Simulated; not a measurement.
# How long does PBE0 take for C4Sc?

C4Sc has 5 atoms, and is taken here with a charge of −1 and with spin multiplicity 3, which need not be its ground state. A run at the PBE0-D4/def2-TZVPD level (196 basis functions) took 4.8 s, on 4 threads of an Intel Xeon 6975P-C (Granite Rapids).

Neighbour distances: Sc–C 2.17 to 2.25 Å, C–C 1.27 to 1.38 Å. Single points, run with an electronic-structure code. Settings: def2-TZVPD (196 functions); unrestricted; no search from other starts. Each run used 4 threads of an Intel Xeon 6975P-C (Granite Rapids).
- PBE-D4 (started from an earlier run): 4.6 s; energy −912.63097 hartree
- r²SCAN-D4 (started from an earlier run): 9.5 s; energy −912.91416 hartree
- PBE0-D4: 4.8 s; energy −912.65434 hartree

No ratio to PBE-D4 is drawn for r²SCAN-D4 or PBE0-D4, because of different settings or a start from an earlier run. The highest filled level lies above zero in at least one run, where the extra charge is then held only by the finite basis.

The PBE0-D4 run was launched with `dft run in.yaml --threads 4 --pin off --events-out ev --progress --plain --max-ram 8704MiB`.

Times are wall-clock times, each measured once on a host shared with other jobs, which makes it rough. The program was a development build of December 2026, and later builds may differ in speed. The results hold for the settings shown, and need not be converged.
